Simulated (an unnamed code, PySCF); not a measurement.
# How long does CCSD(T) take for C5H5NOS?

C5H5NOS (SMILES CC(=O)c1nccs1) has 13 atoms, and is taken here as neutral and with spin multiplicity 1. A run at the CCSD(T)/def2-SVP level (141 basis functions) finished in 32 s in the unnamed code, on 4 threads of an Arm Neoverse V1.

Neighbour distances include: C–S 1.72 to 1.76 Å, C–O 1.23 Å, C–N 1.32 to 1.36 Å, C–C 1.39 to 1.51 Å. Single points, computed with the unnamed code. Each one ran with 4 threads of an Arm Neoverse V1.

| Method | Basis | Energy (hartree) | Correlation energy (hartree) | Wall time | Notes |
| --- | --- | --- | --- | --- | --- |
| MP2 | def2-TZVPP (329 functions) | −720.61177 | −1.40336 | 12 s | 12 frozen orbitals |
| CCSD(T) | def2-SVP (141 functions) | −719.92712 | −1.22624 | 32 s | 12 frozen orbitals |

No cost ratio is given, since the runs differ in settings.

Another geometry was used too. Neighbour distances include: C–S 1.71 to 1.76 Å, C–O 1.21 Å, C–N 1.29 to 1.34 Å, C–C 1.37 to 1.51 Å. TDDFT calculation with polarisability, computed with PySCF 2.14.0 (with in-house routines). Settings: def2-SVPD (210 functions); density fitting; continuum solvent, acetone; CAM-B3LYP (6 singlets). Result: lowest singlet excitation 3.96 eV, HOMO–LUMO gap 7.56 eV.

Neighbour distances include: C–S 1.71 to 1.76 Å, C–O 1.21 Å, C–N 1.29 to 1.34 Å, C–C 1.37 to 1.51 Å. Single point, computed with the unnamed code. Settings: def2-SVP (141 functions); no search from other starts. r²SCAN-D4 took 2.4 s on 4 threads of an Arm Neoverse V1. Result: energy −721.12946 hartree.

The CCSD(T)/def2-SVP run was launched with `dft run input.yaml --threads 4 --pin off --max-ram 7830MiB --events-out events.jsonl --progress --plain --runs-dir runs`.

Times are wall-clock times, each measured once on a host shared with other jobs, which makes it rough. The unnamed code was a development build of December 2026, and later builds may differ in speed. Unless noted, its times include a search for a lower state from other starts. The results hold for the settings shown, and need not be converged.
